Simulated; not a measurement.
# How long does revPBE0 take for C2H4BIn?

C2H4BIn has 8 atoms, and is taken here as neutral and with spin multiplicity 3, which need not be its ground state. A run at the revPBE0/def2-mTZVP level (105 basis functions) finished in 6.5 s, on 2 threads of an Arm Neoverse V1. Every run below took under five minutes.

Neighbour distances include: In–C 2.51 to 2.69 Å, C–C 1.22 Å, B–C 1.56 Å, In–H 2.12 Å. Single point with forces, run with an electronic-structure code. Settings: def2-mTZVP (105 functions); unrestricted; core potential. revPBE0 took 6.5 s on 2 threads of an Arm Neoverse V1. Result: energy −293.45194 hartree, dipole 3.93 D.

Another geometry was used too. Neighbour distances include: In–C 2.34 to 2.59 Å, C–C 1.23 Å, B–C 1.74 Å, C–H 0.97 Å. The geometry need not be a minimum. Single point with forces, computed with an electronic-structure code. Settings: def2-TZVPD (203 functions); restricted open-shell; scalar-relativistic; core potential. B97M-V took 1.7 min on 2 threads of an Arm Neoverse V1. Result: energy −293.47453 hartree, dipole 2.93 D.

The revPBE0/def2-mTZVP run was launched with `dft run in.yaml --threads 2 --pin off --events-out ev --progress --plain --max-ram 4352MiB`.

Times are wall-clock times, each measured once on a host shared with other jobs, which makes it rough. The times of the program are those of a development build of December 2026. Unless noted, its times include a search for a lower state from other starts. The results hold for the settings shown, and need not be converged.
